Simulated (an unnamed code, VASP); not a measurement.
# YSi23O47: results and run times by method

The system is a supercell of composition YSi23O47. A run at the HSE06 level (71 atoms, 1×1×1 k mesh) finished in 1.7 min in the unnamed code, on 8 threads of an Intel Xeon Platinum 8488C (Sapphire Rapids).

Cell: 71 atoms, edges of 10.042, 10.042 and 11.019 Å, angles of 90°, 90° and 120°, 13.55 Å³ per atom. Single points with forces, run with the unnamed code. Settings: spin-polarised; total moment held.

| Method | Basis | k mesh | Gap (eV) | Largest force (eV/Å) | Net moment (μB) | Wall time | Hardware |
| --- | --- | --- | --- | --- | --- | --- | --- |
| PBE | PAW (an earlier set), 420 eV | 1×1×1 shifted | 1.67 | 0.030 | 1.00 | 22 s | 8 threads, Intel Xeon Platinum 8488C (Sapphire Rapids) |
| r²SCAN | PAW (an earlier set), 500 eV | 1×1×1 | 2.50 | 0.495 | 1.00 | 25 s | 8 threads, Intel Xeon Platinum 8488C (Sapphire Rapids) |
| HSE06 | PAW (an earlier set), 420 eV | 1×1×1 | 3.07 | 0.586 | 1.00 | 1.7 min | 8 threads, Intel Xeon Platinum 8488C (Sapphire Rapids) |
| HSE06 | PAW (an earlier set), 420 eV | 1×1×1 | 3.07 | 0.586 | 1.00 | 44 s | 1 × NVIDIA H100 + 4 threads, AMD EPYC 7R13 (Zen 3) |

No ratio to PBE is drawn for r²SCAN, HSE06 (CPU) or HSE06 (GPU), since the runs differ in hardware or settings. A busy host probably lengthened the run of HSE06 (GPU).

Cell: 71 atoms, edges of 10.042, 10.042 and 11.019 Å, angles of 90°, 90° and 120°, 13.55 Å³ per atom. Its atoms' positions may differ from those above. Single points with forces, stress and populations, run with VASP 6.6.1. Settings: a 1×1×1 k mesh; spin-polarised; total moment held.

| Method | Basis | Pressure (GPa) | Largest force (eV/Å) | Net moment (μB) | Notes |
| --- | --- | --- | --- | --- | --- |
| PBE | PAW (O, Si, Y_sv), 520 eV | 0.8 | 0.088 | 1.00 |  |
| r²SCAN | PAW (O, Si, Y_sv), 580 eV | −4.3 | 0.435 | 1.00 |  |
| r²SCAN | PAW (O, Si, Y_sv), 580 eV | −4.3 | 0.434 | 1.00 | also fields on a grid |
| HSE06 | PAW (O, Si, Y_sv), 520 eV | −4.4 | 0.502 | 1.00 | PRECFOCK = Fast; also fields on a grid |

The HSE06 (unnamed code, CPU) run was launched with `dft run input.yaml --threads 8 --pin off --max-ram 19783MiB --backend cpu --events-out ev --progress --plain --runs-dir out`.

Each time is the wall time of a single run on a host shared with other jobs, which makes it rough. Other jobs may have used the GPU too. The times of the unnamed code are those of a development build of December 2026. With spin, its times can include a search for a lower state. Gaps lie between the cell's highest filled and lowest empty level on the k mesh. The 1×1×1 mesh is coarse, and a denser one would cost more. The results hold for the settings shown, and need not be converged.
